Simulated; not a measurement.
# C6H6N2O: results and run times by method

C6H6N2O (SMILES Cc1nccnc1C=O) has 15 atoms, and is taken here as neutral and with spin multiplicity 1. A run at the CCSD(T)/def2-SVP level (156 basis functions) needed 2.1 min, on 2 threads of an Arm Neoverse V2. Every run below took under five minutes.

Neighbour distances: C–O 1.21 Å, C–N 1.33 to 1.34 Å, C–C 1.40 to 1.50 Å, C–H 1.10 to 1.12 Å. Single points, computed with an electronic-structure code. Hardware for each run: 2 threads of an Arm Neoverse V2.

| Method | Basis | Energy (hartree) | Correlation energy (hartree) | Wall time | Notes |
| --- | --- | --- | --- | --- | --- |
| MP2 | def2-TZVPP (363 functions) | −416.16703 | −1.56704 | 30 s | 9 frozen orbitals |
| CCSD(T) | def2-SVP (156 functions) | −415.50850 | −1.37681 | 2.1 min | 9 frozen orbitals |

No cost ratio is given, since the runs differ in settings.

Another geometry was used too. Neighbour distances: C–O 1.20 Å, C–N 1.32 to 1.33 Å, C–C 1.39 to 1.48 Å, C–H 1.08 to 1.11 Å. Single point, run with an electronic-structure code. Settings: def2-SVP (156 functions); no search from other starts. r²SCAN-D4 took 4.2 s on 2 threads of an Arm Neoverse V2. Result: energy −416.42174 hartree, HOMO–LUMO gap 2.85 eV.

The CCSD(T)/def2-SVP run was launched with `dft run input.yaml --threads 2 --pin off --max-ram 5220MiB --events-out events.jsonl --progress --plain --runs-dir runs`.

Each time is the wall time of a single run on a shared host, where other jobs can slow it. The program was a development build of December 2026, and later builds may differ in speed. Unless noted, its times include a search for a lower state from other starts. Results belong to these settings; their convergence is not shown here.
